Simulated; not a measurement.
# Timings for Cd7H20S7: PBE and PBE0

Cd7H20S7 has 34 atoms, and is taken here as neutral and with spin multiplicity 3, which need not be its ground state. A run at the PBE0-D4/def2-TZVP level (659 basis functions) needed 32 s, on one NVIDIA H100 GPU and 2 threads of an AMD EPYC 7R13 (Zen 3). Every run below took under a minute.

Neighbour distances: Cd–S 2.59 to 3.06 Å, Cd–H 1.69 to 1.70 Å, S–H 1.36 Å, H–H 0.77 Å. No bond of normal length joins Cd7H16S7, H2 and H2, which come within 2.74 Å. Single points, computed with an electronic-structure code. Settings: def2-TZVP (659 functions); unrestricted; no search from other starts; density fitting; core potential. Each run used one NVIDIA H100 GPU and 2 threads of an AMD EPYC 7R13 (Zen 3).

| Method | Energy (hartree) | Wall time | Notes |
| --- | --- | --- | --- |
| PBE-D4 | −3972.64178 | 23 s | started from an earlier run |
| PBE0-D4 | −3972.78625 | 32 s |  |

No cost ratio is given, since the runs differ in settings.

The PBE0-D4 run was launched with `dft run in.yaml --threads 2 --pin off --events-out ev --progress --plain --max-ram 32768MiB --backend cuda --devices 0, --max-vram 18GiB`.

Times are wall-clock times, each measured once on a host shared with other jobs, which makes it rough. Other jobs may have used the GPU too. The program was a development build of December 2026, and later builds may differ in speed. Results belong to these settings; their convergence is not shown here.
